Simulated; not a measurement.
# LiSi2H5O at 6 levels of theory: results, times and hardware

LiSi2H5O has 9 atoms, and is taken here as neutral and with spin multiplicity 1. A run at the CCSD(T)/def2-TZVPP level (204 basis functions) finished in 70 s, on 2 threads of an Arm Neoverse V1. Every run below took under five minutes.

Neighbour distances include: Si–Si 2.39 Å, Si–O 1.59 Å, Li–Si 2.76 to 2.92 Å, Li–O 1.69 Å. Single points, computed with an electronic-structure code. Settings: def2-TZVPP (204 functions). Hardware for each run: 2 threads of an Arm Neoverse V1.

| Method | Energy (hartree) | Correlation energy (hartree) | HOMO–LUMO gap (eV) | Wall time | Notes |
| --- | --- | --- | --- | --- | --- |
| PBE-D4 | −664.46027 | – | – | 2.9 s |  |
| r²SCAN-D4 | −664.77244 | – | – | 6.0 s |  |
| B3LYP-D4 | −664.93532 | – | – | 3.8 s |  |
| PBE0-D4 | −664.52273 | – | 5.82 | 4.1 s |  |
| ωB97M-V | −664.78095 | – | – | 13 s |  |
| CCSD(T) | −663.82526 | −0.60416 | – | 70 s | 11 frozen orbitals |

With matching settings and hardware, r²SCAN-D4 took about 2.1 times as long as PBE-D4, ωB97M-V about 4.5 times and CCSD(T) about 24 times.

The CCSD(T) run was launched with `dft run in.yaml --threads 2 --pin off --events-out ev --progress --plain --max-ram 4352MiB`.

Each time is the wall time of a single run on a host shared with other jobs, which makes it rough. The times of the program are those of a development build of December 2026. Unless noted, its times include a search for a lower state from other starts. Results belong to these settings; their convergence is not shown here.
